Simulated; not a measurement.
# GaAsH: results and run times by method

GaAsH has 3 atoms, and is taken here with a charge of +1 and with spin multiplicity 3, which need not be its ground state. A run at the CCSDTQ/cc-pVDZ level (59 basis functions) took 36 s, on one NVIDIA H100 GPU and 2 threads of an AMD EPYC 7R13 (Zen 3). Every run below took under five minutes.

Neighbour distances: Ga–As 2.51 Å, Ga–H 1.62 Å. Single points, computed with an electronic-structure code. Settings: unrestricted.

| Method | Basis | Energy (hartree) | Correlation energy (hartree) | Wall time | Hardware | Notes |
| --- | --- | --- | --- | --- | --- | --- |
| PBE | cc-pVDZ (59 functions) | −4160.29797 | – | 4.7 s | 1 thread, AMD EPYC 7R13 (Zen 3) |  |
| r²SCAN | cc-pVDZ (59 functions) | −4160.89566 | – | 4.6 s | 1 thread, AMD EPYC 7R13 (Zen 3) |  |
| HF | cc-pVDZ (59 functions) | −4157.68523 | – | 4.5 s | 1 thread, AMD EPYC 7R13 (Zen 3) |  |
| B3LYP | cc-pVDZ (59 functions) | −4161.01733 | – | 3.2 s | 1 thread, AMD EPYC 7R13 (Zen 3) |  |
| PBE0 | cc-pVDZ (59 functions) | −4160.39876 | – | 3.6 s | 1 thread, AMD EPYC 7R13 (Zen 3) |  |
| ωB97M-V | cc-pVDZ (59 functions) | −4160.69279 | – | 13 s | 1 thread, AMD EPYC 7R13 (Zen 3) |  |
| B2PLYP | cc-pVDZ (59 functions) | −4160.08997 | – | 4.1 s | 1 thread, AMD EPYC 7R13 (Zen 3) | 28 frozen orbitals |
| RPA@PBE | cc-pVDZ (59 functions) | −4157.88330 | −0.24233 | 7.0 s | 1 thread, AMD EPYC 7R13 (Zen 3) | 28 frozen orbitals |
| CCSD(T) | cc-pVDZ (59 functions) | −4157.82488 | −0.13964 | 38 s | 1 thread, AMD EPYC 7R13 (Zen 3) | 28 frozen orbitals |
| CCSD(T) | cc-pVTZ (100 functions) | −4157.99529 | −0.16671 | 99 s | 1 thread, AMD EPYC 7R13 (Zen 3) | 28 frozen orbitals |
| CCSDT(Q) | cc-pVDZ (59 functions) | −4157.82727 | −0.14203 | 69 s | 1 thread, AMD EPYC 7R13 (Zen 3) | 28 frozen orbitals |
| CCSDTQ | cc-pVDZ (59 functions) | −4157.82729 | −0.14205 | 36 s | 1 × NVIDIA H100 + 2 threads, AMD EPYC 7R13 (Zen 3) | 28 frozen orbitals |

No ratio to PBE/cc-pVDZ is drawn for the higher levels, because of different hardware or settings or searches for a lower state. ⟨S²⟩ of the unrestricted determinant reaches 2.44, against 2.00 for a pure spin state. CCSDTQ/cc-pVDZ lies 2.41 millihartree below CCSD(T)/cc-pVDZ. The T1 diagnostic reaches 0.079, so coupled cluster is less dependable here than usual.

The CCSDTQ/cc-pVDZ run was launched with `dft run in.yaml --threads 2 --pin off --events-out ev --progress --plain --max-ram 24576MiB --backend cuda --devices 0, --max-vram 18GiB`.

Times are wall-clock times, each measured once on a host shared with other jobs, which makes it rough. Other jobs may have used the GPU too. The times of the program are those of a development build of December 2026. Unless noted, its times include a search for a lower state from other starts. Results belong to these settings; their convergence is not shown here.
